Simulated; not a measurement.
How long does PBE0 take for CH6OSn?

CH6OSn (SMILES [CH3][SnH2][OH]) has 9 atoms, and is taken here as neutral and with spin multiplicity 3, which need not be its ground state. A run at the PBE0/def2-TZVPD level (187 basis functions) finished in 21 s, on 2 threads of an Intel Xeon at 2.5 GHz (Skylake/Cascade Lake). Every run below took under a minute.

Neighbour distances include: Sn–O 2.00 Å, Sn–C 2.15 Å, Sn–H 1.71 to 1.72 Å, O–H 0.96 Å. Single point, run with an electronic-structure code. Settings: def2-TZVPD (187 functions); unrestricted; core potential. PBE0 took 21 s on 2 threads of an Intel Xeon at 2.5 GHz (Skylake/Cascade Lake). Result: energy −330.95608 hartree.

Another geometry was used too. Neighbour distances include: Sn–O 1.96 Å, Sn–C 2.16 Å, Sn–H 1.67 to 1.69 Å, O–H 0.95 Å. Single point, run with an electronic-structure code. Settings: def2-SVP (84 functions); unrestricted; no search from other starts; core potential. r²SCAN-D4 took 4.5 s on 2 threads of an Intel Xeon at 2.5 GHz (Skylake/Cascade Lake). Result: energy −330.92900 hartree.

The PBE0/def2-TZVPD run was launched with:
    dft run input.yaml --threads 2 --pin off --max-ram 4350MiB --events-out events.jsonl --progress --plain --runs-dir runs

Each time is the wall time of a single run on a shared host, where other jobs can slow it. The times of the program are those of a development build of December 2026. Unless noted, its times include a search for a lower state from other starts. The results hold for the settings shown, and need not be converged.
